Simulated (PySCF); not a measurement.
# C10H22S3: results and run times by method

C10H22S3 (SMILES CSC(C)CC(CC(C)SC)SC) has 35 atoms, and is taken here as neutral and with spin multiplicity 1. An NMR calculation at the PBE0/6-31G* level (238 basis functions) needed 78 s in PySCF, on 1 thread of an Arm Neoverse V2. Every run below took under five minutes.

Neighbour distances: C–S 1.81 to 1.85 Å, C–C 1.52 to 1.53 Å, C–H 1.08 to 1.09 Å. NMR calculations, run with PySCF 2.14.0 (with in-house routines). Settings: 6-31G* (238 functions); density fitting. Hardware for each run: 1 thread of an Arm Neoverse V2.

| Method | Mean C shielding (ppm) | Mean H shielding (ppm) | HOMO–LUMO gap (eV) | Wall time |
| --- | --- | --- | --- | --- |
| BHandHLYP | 165.1 | 30.68 | 9.17 | 76 s |
| PBE0 | 164.3 | 30.42 | 6.95 | 78 s |

Times are wall-clock times, each measured once on a host shared with other jobs, which makes it rough. Results belong to these settings; their convergence is not shown here.
